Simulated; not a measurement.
# The cost of calculations on In2SiNH2

In2SiNH2 (SMILES [N]1=[Si]2[InH2-][In]12) has 6 atoms, and is taken here with a charge of −1 and with spin multiplicity 1. A run at the CCSD(T)/def2-SVPD level (124 basis functions) finished in 25 s, on 2 threads of an Intel Xeon Platinum 8259CL (Cascade Lake). Every run below took under a minute.

Neighbour distances include: In–In 3.15 Å, In–Si 2.93 to 2.99 Å, In–N 2.22 Å, Si–N 1.64 Å. Single points, computed with an electronic-structure code. Settings: core potential. Hardware for each run: 2 threads of an Intel Xeon Platinum 8259CL (Cascade Lake).

| Method | Basis | Energy (hartree) | Correlation energy (hartree) | HOMO–LUMO gap (eV) | Wall time | Notes |
| --- | --- | --- | --- | --- | --- | --- |
| PBE0 | def2-TZVPD (210 functions) | −725.60895 | – | 3.01 | 9.6 s | also forces |
| MP2 | def2-TZVPPD (231 functions) | −723.92206 | −0.92573 | – | 15 s | 14 frozen orbitals |
| CCSD(T) | def2-SVPD (124 functions) | −723.35489 | −0.53496 | – | 25 s | 14 frozen orbitals |

No ratio to PBE0/def2-TZVPD is drawn for MP2/def2-TZVPPD or CCSD(T)/def2-SVPD, since the runs differ in settings.

The CCSD(T)/def2-SVPD run was launched with `dft run input.yaml --threads 2 --pin off --max-ram 4350MiB --events-out events.jsonl --progress --plain --runs-dir runs`.

Each time is the wall time of a single run on a host shared with other jobs, which makes it rough. The program was a development build of December 2026, and later builds may differ in speed. Unless noted, its times include a search for a lower state from other starts. The results hold for the settings shown, and need not be converged.
